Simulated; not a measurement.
# BSi2H7O3 at 2 levels of theory: results, times and hardware

BSi2H7O3 has 13 atoms, and is taken here with a charge of −1 and with spin multiplicity 2. A run at the PBE0/def2-SVPD level (193 basis functions) finished in 8.4 s, on 2 threads of an Intel Xeon Platinum 8375C (Ice Lake).

Neighbour distances: Si–O 1.68 Å, B–O 1.36 to 1.37 Å, Si–H 1.49 Å, O–H 0.96 Å. Single point, run with an electronic-structure code. Settings: def2-SVPD (193 functions); unrestricted; no search from other starts. PBE0 took 8.4 s on 2 threads of an Intel Xeon Platinum 8375C (Ice Lake). Result: energy −833.03397 hartree.

Another geometry was used too. Neighbour distances: Si–O 1.64 to 1.65 Å, B–O 1.35 to 1.43 Å, Si–H 1.40 to 1.53 Å, O–H 0.97 Å. The geometry need not be a minimum. Single point with forces, computed with an electronic-structure code. Settings: STO-3G (45 functions); unrestricted. SVWN5 took 1.1 s on 4 threads of an Arm Neoverse V2. Result: energy −819.07865 hartree.

The PBE0/def2-SVPD run was launched with `dft run input.yaml --threads 2 --pin off --max-ram 6090MiB --events-out events.jsonl --progress --plain --runs-dir runs`.

Times are wall-clock times, each measured once on a shared host, where other jobs can slow it. The program was a development build of December 2026, and later builds may differ in speed. Unless noted, its times include a search for a lower state from other starts. The results hold for the settings shown, and need not be converged.
